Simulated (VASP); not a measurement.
# Timings for AcS2: PBE and r²SCAN

The system is a periodic cell of composition AcS2. A run at the r²SCAN level (3 atoms, 8×8×8 k mesh) needed 13 min in VASP, with 1 MPI rank on an Intel Xeon.

Cell: 3 atoms, edges of 5.278, 5.308 and 5.293 Å, angles of 60.4°, 59.5° and 60°, 34.91 Å³ per atom. Single point with forces and stress, run with VASP 6.6.1. Settings: plane waves to 500 eV with PAW (Ac, S); an 8×8×8 k mesh; no spin polarisation. PBE took 14 min with 1 MPI rank on an AMD EPYC (Zen 3). Result: no gap, pressure −6.8 GPa, largest force 0.011 eV/Å.

Another cell: 3 atoms, space group Fm-3m, edges of 5.293 Å, angles of 60°, 34.91 Å³ per atom. Single point with forces and stress, computed with VASP 6.6.1. Settings: plane waves to 800 eV with PAW (Ac, S); an 8×8×8 k mesh; no spin polarisation. r²SCAN took 13 min with 1 MPI rank on an Intel Xeon. Result: no gap, pressure −7.2 GPa, largest force 0.007 eV/Å.

The time of r²SCAN includes a first step with PBE, which took 3.4 min.

Each step of the r²SCAN run was launched with `mpirun -np 1 vasp_std > vasp.out`.

Each time is the wall time of a single run on a shared host, where other jobs can slow it. The results hold for the settings shown, and need not be converged.
